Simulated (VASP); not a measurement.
# The cost of calculations on ScAl31N32

The system is a supercell of composition ScAl31N32. A run at the HSE06 level (64 atoms, 1×1×1 shifted k mesh) finished in 14 min in VASP, on one NVIDIA H100 GPU and 1 MPI rank on an Intel Xeon Platinum 8481C (Sapphire Rapids).

Cell: 64 atoms, edges of 8.755 Å, angles of 90°, 10.49 Å³ per atom. Single points with forces and stress, computed with VASP 6.6.1. Settings: plane waves to 520 eV with PAW (Al, N, Sc_sv); a 1×1×1 shifted k mesh; no spin polarisation; symmetry off.
- PBEsol: 9.7 min with 1 MPI rank on an Intel Xeon 6975P-C (Granite Rapids); gap 4.00 eV, pressure 2.1 GPa, largest force 0.146 eV/Å
- HSE06 (PRECFOCK = Fast; also fields on a grid): 14 min on one NVIDIA H100 GPU and 1 MPI rank on an Intel Xeon Platinum 8481C (Sapphire Rapids); gap 5.40 eV, pressure 0.4 GPa, largest force 0.227 eV/Å

No cost ratio is given, since the runs differ in hardware and settings. The gap is 1.40 eV wider with HSE06 than with PBEsol. The time of HSE06 includes a first step with PBE, which took 58 s.

Each step of the HSE06 run was launched with `mpirun -np 1 vasp_std > vasp.out`.

Each time is the wall time of a single run on a host shared with other jobs, which makes it rough. Other jobs may have used the GPU too. Gaps lie between the cell's highest filled and lowest empty level on the k mesh. The 1×1×1 mesh is coarse, and a denser one would cost more. The results hold for the settings shown, and need not be converged.
